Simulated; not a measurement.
# What PBE and B3LYP cost for InH5O3

InH5O3 has 9 atoms, and is taken here as neutral and with spin multiplicity 1. A geometry optimisation at the B3LYP-D4/def2-SVP level (93 basis functions) finished in 30 s, on 2 threads of an Arm Neoverse V1.

Neighbour distances at the start: In–O 1.99 to 2.01 Å, O–H 0.97 Å, H–H 0.72 Å. No bond of normal length joins InH3O3 and H2, which come within 2.22 Å. Geometry optimisation, computed with an electronic-structure code. Settings: def2-SVP (93 functions); core potential. B3LYP-D4 took 30 s on 2 threads of an Arm Neoverse V1. Result: energy −418.69983 hartree, dipole 2.75 D.

Neighbour distances at the start: In–O 2.00 to 2.03 Å, O–H 0.98 Å, H–H 0.72 Å. No bond of normal length joins InH3O3 and H2, which come within 2.22 Å. Geometry optimisation, computed with an electronic-structure code. Settings: def2-SVP (93 functions); core potential. PBE took 28 s on 2 threads of an Arm Neoverse V1. Result: energy −418.38500 hartree, dipole 2.67 D.

The B3LYP-D4 run was launched with `dft run input.yaml --threads 2 --pin off --max-ram 3072MiB --backend cpu --events-out ev --progress --plain --runs-dir out`.

Times are wall-clock times, each measured once on a host shared with other jobs, which makes it rough. The program was a development build of December 2026, and later builds may differ in speed. Unless noted, its times include a search for a lower state from other starts. The results hold for the settings shown, and need not be converged.
